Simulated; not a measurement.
# How long does r²SCAN take for MgGeSiH4?

MgGeSiH4 has 7 atoms, and is taken here as neutral and with spin multiplicity 1. A run at the r²SCAN-D4/def2-SVP level (88 basis functions) took 2.6 s, on 1 thread of an Arm Neoverse V2.

Neighbour distances include: Ge–Si 2.45 Å, Mg–Ge 2.76 Å, Mg–Si 2.71 Å, Si–H 1.53 Å. Single points, run with an electronic-structure code. Each run used 1 thread of an Arm Neoverse V2.
- r²SCAN-D4 (def2-SVP, 88 functions; no search from other starts): 2.6 s; energy −2568.38179 hartree
- HF (STO-3G, 40 functions): 0.22 s; energy −2536.60473 hartree

No ratio is drawn from the two times, since the runs differ in settings.

The r²SCAN-D4/def2-SVP run was launched with `dft run input.yaml --threads 1 --pin off --max-ram 2610MiB --events-out events.jsonl --progress --plain --runs-dir runs`.

Each time is the wall time of a single run on a shared host, where other jobs can slow it. The program was a development build of December 2026, and later builds may differ in speed. Unless noted, its times include a search for a lower state from other starts. The results hold for the settings shown, and need not be converged.
